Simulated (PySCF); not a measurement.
# CH2EuO at 2 levels of theory: results, times and hardware

CH2EuO has 5 atoms, and is taken here with a charge of +2 and with spin multiplicity 1. A run at the TPSSh level (69 basis functions) took 2.5 s in PySCF, on 2 threads of an Arm Neoverse V2, building on an earlier run.

Neighbour distances: Eu–O 2.35 Å, C–O 1.23 Å, C–H 1.11 Å. Single points with forces, run with PySCF 2.14.0. Settings: Eu lcecp-0-SVP with ECP53, O def2-SVP, C def2-SVP, H def2-SVP (69 functions); density fitting; 7 f electrons in the core, outside the multiplicity; started from an earlier run. Each one ran with 2 threads of an Arm Neoverse V2.
- BLYP: 2.0 s; energy −143.18591 hartree, HOMO–LUMO gap 3.88 eV
- TPSSh: 2.5 s; energy −143.24730 hartree, HOMO–LUMO gap 5.30 eV

No ratio is drawn from the two times, because of a start from an earlier run.

The TPSSh run was launched with `OMP_NUM_THREADS=2 python run.py`.

Each time is the wall time of a single run on a host shared with other jobs, which makes it rough. Results belong to these settings; their convergence is not shown here.
